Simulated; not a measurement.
# CH8AlBOSi: results and run times by method

CH8AlBOSi has 13 atoms, and is taken here as neutral and with spin multiplicity 1. A run at the r²SCAN-D4/def2-SVP level (118 basis functions) finished in 2.8 s, on 2 threads of an Intel Xeon at 2.7 GHz. Every run below took under ten seconds.

Neighbour distances include: Al–Si 2.45 Å, Al–O 1.74 Å, Si–C 1.92 Å, B–O 1.32 Å. Single points, computed with an electronic-structure code. Each run used 2 threads of an Intel Xeon at 2.7 GHz.
- r²SCAN-D4 (def2-SVP, 118 functions; no search from other starts): 2.8 s; energy −674.52904 hartree
- HF (STO-3G, 41 functions): 0.37 s; energy −664.94658 hartree

No ratio is drawn from the two times, since the runs differ in settings.

The r²SCAN-D4/def2-SVP run was launched with `dft run input.yaml --threads 2 --pin off --max-ram 4350MiB --events-out events.jsonl --progress --plain --runs-dir runs`.

Times are wall-clock times, each measured once on a host shared with other jobs, which makes it rough. The times of the program are those of a development build of December 2026. Unless noted, its times include a search for a lower state from other starts. The results hold for the settings shown, and need not be converged.
